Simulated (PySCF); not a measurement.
# C7H6N2Se at 2 levels of theory: results, times and hardware

C7H6N2Se (SMILES N#CC1(c2cn[se]c2)CC1) has 16 atoms, and is taken here as neutral and with spin multiplicity 1. An NMR calculation at the PBE0/pcSseg-1 level (224 basis functions) finished in 77 s in PySCF, on 1 thread of an Arm Neoverse N1. Every run below took under five minutes.

Neighbour distances include: N–Se 1.80 Å, C–Se 1.84 Å, C–N 1.16 to 1.30 Å, C–C 1.37 to 1.52 Å. TDDFT calculation with polarisability, computed with PySCF 2.14.0 (with in-house routines). Settings: def2-SVPD (269 functions); density fitting; continuum solvent, acetonitrile. ωB97X-D (6 singlets) took 2.5 min on 1 thread of an Arm Neoverse N1. Result: lowest singlet excitation 4.95 eV, HOMO–LUMO gap 9.17 eV.

The geometry is the same as above. NMR calculation, run with PySCF 2.14.0 (with in-house routines). Settings: pcSseg-1 (224 functions); density fitting; continuum solvent, cyclohexane. PBE0 took 77 s on 1 thread of an Arm Neoverse N1. Result: mean C shielding 91.9 ppm, mean H shielding 27.30 ppm, HOMO–LUMO gap 5.80 eV.

Each time is the wall time of a single run on a shared host, where other jobs can slow it. Results belong to these settings; their convergence is not shown here.
